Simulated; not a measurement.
# Timings for CH5Al2: PBE, CCSD(T) and more

CH5Al2 has 8 atoms, and is taken here with a charge of −1 and with spin multiplicity 1. A run at the CCSD(T)/def2-TZVPPD level (218 basis functions) finished in 37 s, on 2 threads of an Intel Xeon Platinum 8223CL.

Neighbour distances: Al–Al 2.55 Å, Al–C 1.85 Å, Al–H 1.63 Å, C–H 1.09 Å. Single points, computed with an electronic-structure code. Settings: def2-TZVPPD (218 functions). Each run used 2 threads of an Intel Xeon Platinum 8223CL.

| Method | Energy (hartree) | Correlation energy (hartree) | HOMO–LUMO gap (eV) | Wall time | Notes |
| --- | --- | --- | --- | --- | --- |
| PBE-D4 | −525.64412 | – | – | 2.7 s |  |
| r²SCAN-D4 | −525.89203 | – | – | 3.9 s |  |
| B3LYP-D4 | −526.03868 | – | – | 3.2 s |  |
| PBE0-D4 | −525.69236 | – | 2.64 | 3.1 s |  |
| ωB97M-V | −525.89757 | – | – | 9.5 s |  |
| CCSD(T) | −525.00810 | −0.42385 | – | 37 s | 11 frozen orbitals |

At the same numerical settings on the same kind of machine, r²SCAN-D4 took about 1.5 times as long as PBE-D4, ωB97M-V about 3.6 times and CCSD(T) about 14 times.

The CCSD(T) run was launched with `dft run in.yaml --threads 2 --pin off --events-out ev --progress --plain --max-ram 4352MiB`.

Each time is the wall time of a single run on a shared host, where other jobs can slow it. The program was a development build of December 2026, and later builds may differ in speed. Unless noted, its times include a search for a lower state from other starts. Results belong to these settings; their convergence is not shown here.
